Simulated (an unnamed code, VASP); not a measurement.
# How long does r²SCAN take for Zr7B?

The system is a crystal of composition Zr7B. A run at the r²SCAN level (8 atoms, 12×12×2 k mesh) needed 73 s in the unnamed code, on 1 thread of an Intel Xeon at 2.7 GHz.

Starting cell: 8 atoms, space group P-6m2, edges of 6.160, 6.160 and 4.837 Å, angles of 90°, 90° and 120°, 19.87 Å³ per atom. Relaxation of cell and atoms, run with VASP 6.6.1. Settings: plane waves to 500 eV with PAW (B, Zr_sv); a 3×3×4 k mesh; no spin polarisation; PBE. Result: relaxed volume 20.88 Å³/atom, no gap.

Another cell: 8 atoms, space group P-6m2, edges of 3.331, 3.331 and 18.083 Å, angles of 90°, 90° and 120°, 21.71 Å³ per atom. Single point with forces and stress, run with the unnamed code. Settings: plane waves to 500 eV with PAW; a 12×12×2 k mesh; no spin polarisation. r²SCAN took 73 s on 1 thread of an Intel Xeon at 2.7 GHz. Result: no gap, pressure 0.3 GPa, largest force 0.064 eV/Å.

The r²SCAN run was launched with `dft run input.yaml --threads 1 --pin off --max-ram 2560MiB --backend cpu --events-out ev --progress --plain --runs-dir out`.

Each time is the wall time of a single run on a host shared with other jobs, which makes it rough. The times of the unnamed code are those of a development build of December 2026. The results hold for the settings shown, and need not be converged.
